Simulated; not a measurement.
How long does r²SCAN take for Sr2CaTeO6?

The system is a crystal of composition Sr2CaTeO6. A run at the r²SCAN level (10 atoms, 6×6×6 k mesh) needed 11 s, on 2 threads of an Arm Neoverse V1. Every run below took under a minute.

Cell: 10 atoms, space group Fm-3m, edges of 5.834 Å, angles of 60°, 14.04 Å³ per atom. Single points with forces, stress and bands on a path, run with an electronic-structure code. Settings: a 6×6×6 k mesh; no spin polarisation. Each run used 2 threads of an Arm Neoverse V1.

Method  Basis        Gap (eV)  Pressure (GPa)  Largest force (eV/Å)  Wall time
PBE     PAW, 420 eV  3.61      4.4             0.487                 5.3 s
r²SCAN  PAW, 500 eV  4.32      0.0             0.002                 11 s

No cost ratio is given, since the runs differ in settings.

The r²SCAN run was launched with:
    dft run input.yaml --threads 2 --pin off --max-ram 3686MiB --backend cpu --events-out ev --progress --plain --runs-dir out

Times are wall-clock times, each measured once on a host shared with other jobs, which makes it rough. The times of the program are those of a development build of December 2026. Gaps are read on the k mesh, which can miss the band edges. The results hold for the settings shown, and need not be converged.
